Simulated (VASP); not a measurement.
# Timings for NaH4O2Br: PBE and r²SCAN

The system is a periodic cell of composition NaH4O2Br. A run at the r²SCAN level (32 atoms, 4×2×4 k mesh) needed 4.8 min in VASP, on one NVIDIA H100 GPU and 4 MPI ranks on an AMD EPYC 7R13 (Zen 3).

Cell: 32 atoms, space group P2_1/c, edges of 6.644, 10.471 and 6.800 Å, angles of 90°, 113.4° and 90°, 13.56 Å³ per atom. Single points with forces, stress and field gradients, computed with VASP 6.6.1. Settings: a 4×2×4 k mesh; no spin polarisation.

| Method | Basis | Gap (eV) | Pressure (GPa) | Largest force (eV/Å) | Wall time | Hardware |
| --- | --- | --- | --- | --- | --- | --- |
| PBE | PAW (Br, H, Na_pv, O), 520 eV | 4.26 | 0.0 | 0.029 | 14 min | 1 MPI rank, Intel Xeon 6975P-C (Granite Rapids) |
| r²SCAN | PAW (Br, H, Na_pv, O), 580 eV | 4.83 | −2.0 | 0.447 | 4.8 min | 1 × NVIDIA H100 + 4 MPI ranks, AMD EPYC 7R13 (Zen 3) |

No ratio is drawn from the two times, since the runs differ in hardware and settings. The time of r²SCAN includes a first step with PBE, which took 2.2 min. A busy host probably lengthened the run of r²SCAN.

Each step of the r²SCAN run was launched with `mpirun -np 4 vasp_std > vasp.out`.

Each time is the wall time of a single run on a host shared with other jobs, which makes it rough. Other jobs may have used the GPU too. Gaps are read on the k mesh, which can miss the band edges. The results hold for the settings shown, and need not be converged.
